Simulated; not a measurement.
# What HF and r²SCAN cost for C4H7NSSi

C4H7NSSi (SMILES NC1=C[SiH2]C(S)=C1) has 14 atoms, and is taken here as neutral and with spin multiplicity 1. A run at the r²SCAN-D4/def2-SVP level (141 basis functions) needed 11 s, on 2 threads of an Intel Xeon at 2.5 GHz (Skylake/Cascade Lake).

Neighbour distances include: C–S 1.74 Å, Si–C 1.86 to 1.91 Å, C–N 1.37 Å, C–C 1.34 to 1.46 Å. Single points, run with an electronic-structure code. Each run used 2 threads of an Intel Xeon at 2.5 GHz (Skylake/Cascade Lake).
- r²SCAN-D4 (def2-SVP, 141 functions; no search from other starts): 11 s; energy −898.50121 hartree, HOMO–LUMO gap 2.92 eV
- HF (STO-3G, 50 functions): 2.5 s; energy −886.16163 hartree

No cost ratio is given, since the runs differ in settings.

The r²SCAN-D4/def2-SVP run was launched with `dft run input.yaml --threads 2 --pin off --max-ram 5220MiB --events-out events.jsonl --progress --plain --runs-dir runs`.

Times are wall-clock times, each measured once on a host shared with other jobs, which makes it rough. The times of the program are those of a development build of December 2026. Unless noted, its times include a search for a lower state from other starts. Results belong to these settings; their convergence is not shown here.
